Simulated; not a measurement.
# C3H9F3Si2 at 3 levels of theory: results, times and hardware

C3H9F3Si2 (SMILES C[Si](C)([SiH3])C(F)(F)F) has 17 atoms, and is taken here as neutral and with spin multiplicity 1. A run at the CCSD(T)/def2-SVP level (165 basis functions) needed 38 s, on 2 threads of an Intel Xeon 6975P-C (Granite Rapids). Every run below took under a minute.

Neighbour distances include: Si–Si 2.36 Å, Si–C 1.89 to 1.95 Å, C–F 1.35 to 1.36 Å, Si–H 1.49 to 1.50 Å. Single points, computed with an electronic-structure code. Each run used 2 threads of an Intel Xeon 6975P-C (Granite Rapids).
- MP2 (def2-TZVPP, 396 functions; 16 frozen orbitals): 15 s; energy −996.75813 hartree, correlation energy −1.50670 hartree
- CCSD(T) (def2-SVP, 165 functions; 16 frozen orbitals): 38 s; energy −995.81408 hartree, correlation energy −1.27568 hartree

No ratio is drawn from the two times, since the runs differ in settings.

Another geometry was used too. Neighbour distances include: Si–Si 2.33 Å, Si–C 1.91 to 1.97 Å, C–F 1.35 Å, Si–H 1.46 to 1.47 Å. Single point, run with an electronic-structure code. Settings: def2-SVP (165 functions); no search from other starts. r²SCAN-D4 took 2.2 s on 2 threads of an Intel Xeon 6975P-C (Granite Rapids). Result: energy −997.52439 hartree, HOMO–LUMO gap 6.82 eV.

The CCSD(T)/def2-SVP run was launched with `dft run input.yaml --threads 2 --pin off --max-ram 5220MiB --events-out events.jsonl --progress --plain --runs-dir runs`.

Times are wall-clock times, each measured once on a host shared with other jobs, which makes it rough. The times of the program are those of a development build of December 2026. Unless noted, its times include a search for a lower state from other starts. The results hold for the settings shown, and need not be converged.
